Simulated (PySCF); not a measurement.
# Timings for TbF4: BLYP and TPSSh

TbF4 has 5 atoms, and is taken here with a charge of −1 and with spin multiplicity 1. A run at the TPSSh level (89 basis functions) finished in 4.7 s in PySCF, on 2 threads of an Arm Neoverse V1, building on an earlier run. Every run below took under ten seconds.

Neighbour distances: Tb–F 2.08 Å. Single points with forces, computed with PySCF 2.14.0. Settings: Tb lcecp-1-SVP with ECP54, F def2-SVP (89 functions); density fitting; 8 f electrons in the core, outside the multiplicity; started from an earlier run. Each run used 2 threads of an Arm Neoverse V1.

| Method | Energy (hartree) | HOMO–LUMO gap (eV) | Wall time |
| --- | --- | --- | --- |
| BLYP | −435.91067 | 6.01 | 3.6 s |
| TPSSh | −435.93895 | 7.44 | 4.7 s |

No ratio is drawn from the two times, because of a start from an earlier run.

The TPSSh run was launched with `OMP_NUM_THREADS=2 python run.py`.

Each time is the wall time of a single run on a host shared with other jobs, which makes it rough. Results belong to these settings; their convergence is not shown here.
